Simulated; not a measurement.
# How long does MP2 take for Ag4H5?

Ag4H5 has 9 atoms, and is taken here with a charge of −1 and with spin multiplicity 1. A run at the MP2/def2-TZVPD level (205 basis functions) finished in 4.3 s, on 4 threads of an Arm Neoverse V2, building on an earlier run. Every run below took under a minute.

Neighbour distances: Ag–Ag 2.79 to 2.97 Å, Ag–H 1.65 to 2.01 Å. Single points, run with an electronic-structure code. Settings: def2-TZVPD (205 functions); no search from other starts; core potential; started from an earlier run. Each run used 4 threads of an Arm Neoverse V2.

| Method | Energy (hartree) | Correlation energy (hartree) | HOMO–LUMO gap (eV) | Wall time | Notes |
| --- | --- | --- | --- | --- | --- |
| PBE-D4 | −591.11142 | – | 2.02 | 3.5 s | also forces |
| r²SCAN-D4 | −591.26156 | – | 2.26 | 7.0 s |  |
| PBE0-D4 | −591.01493 | – | 3.39 | 4.0 s |  |
| ωB97M-V | −590.73662 | – | 6.70 | 18 s |  |
| B2PLYP | −590.42990 | – | – | 8.5 s | no frozen orbitals |
| MP2 | −589.42311 | −2.11244 | – | 4.3 s | no frozen orbitals |

No ratio to PBE-D4 is drawn for the higher levels, since the runs differ in settings.

The MP2 run was launched with `dft run in.yaml --threads 4 --pin off --events-out ev --progress --plain --max-ram 3916MiB`.

Each time is the wall time of a single run on a host shared with other jobs, which makes it rough. The program was a development build of December 2026, and later builds may differ in speed. The results hold for the settings shown, and need not be converged.
